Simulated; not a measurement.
# Timings for MgNO: r²SCAN, CCSD(T) and more

MgNO (SMILES [N-]=[O+][Mg]) has 3 atoms, and is taken here as neutral and with spin multiplicity 2. A run at the CCSD(T)/def2-TZVPP level (94 basis functions) needed 9.3 s, on 2 threads of an Arm Neoverse V2. Every run below took under ten seconds.

Neighbour distances: Mg–O 1.89 Å, N–O 1.23 Å. Single points, run with an electronic-structure code. Settings: unrestricted. Each run used 2 threads of an Arm Neoverse V2.
- r²SCAN-D4 (def2-SVP, 46 functions; no search from other starts): 1.0 s; energy −329.69262 hartree
- HF (STO-3G, 19 functions): 0.14 s; energy −324.63318 hartree

No ratio is drawn from the two times, since the runs differ in settings. ⟨S²⟩ of the unrestricted determinant reaches 1.72, against 0.75 for a pure spin state.

Another geometry was used too. Neighbour distances: Mg–O 2.02 Å, N–O 1.23 Å. Single point, run with an electronic-structure code. Settings: def2-TZVPP (94 functions); unrestricted. CCSD(T) (3 frozen orbitals) took 9.3 s on 2 threads of an Arm Neoverse V2. Result: energy −329.50327 hartree, correlation energy −0.58633 hartree.

⟨S²⟩ of the unrestricted determinant reaches 1.77, against 0.75 for a pure spin state.

The CCSD(T)/def2-TZVPP run was launched with `dft run input.yaml --threads 2 --pin off --max-ram 4350MiB --events-out events.jsonl --progress --plain --runs-dir runs`.

Times are wall-clock times, each measured once on a shared host, where other jobs can slow it. The program was a development build of December 2026, and later builds may differ in speed. Unless noted, its times include a search for a lower state from other starts. Results belong to these settings; their convergence is not shown here.
